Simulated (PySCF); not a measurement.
What HF and B2PLYP cost for C5H8O

C5H8O (SMILES C=CC=CCO) has 14 atoms, and is taken here as neutral and with spin multiplicity 1. A run at the B2PLYP/6-31G level (70 basis functions) finished in 34 s in PySCF, on 1 thread of an Intel Xeon at 2.7 GHz. Every run below took under five minutes.

Neighbour distances: C–O 1.42 Å, C–C 1.33 to 1.50 Å, O–H 0.96 Å, C–H 1.08 to 1.10 Å. Single points, run with PySCF 2.14.0. Each one ran with 1 thread of an Intel Xeon at 2.7 GHz.

Method  Basis                     Energy (hartree)  HOMO–LUMO gap (eV)  Dipole (D)  Wall time  Notes
HF      def2-SVP (124 functions)  −268.60483        11.71               1.75        24 s       also forces
B3LYP   6-31G* (106 functions)    −270.50675        5.45                1.55        93 s       Cartesian functions; also forces
PBE0    def2-SVP (124 functions)  −269.99282        5.82                1.58        1.7 min    also forces
B2PLYP  6-31G (70 functions)      −270.03449        –                   –           34 s       6 frozen orbitals

No ratio to HF/def2-SVP is drawn for B3LYP/6-31G*, PBE0/def2-SVP or B2PLYP/6-31G, because of different settings or possibly different loads on the hosts.

The B2PLYP/6-31G run was launched with:
    OMP_NUM_THREADS=1 python input.py

Each time is the wall time of a single run on a shared host, where other jobs can slow it. The results hold for the settings shown, and need not be converged.
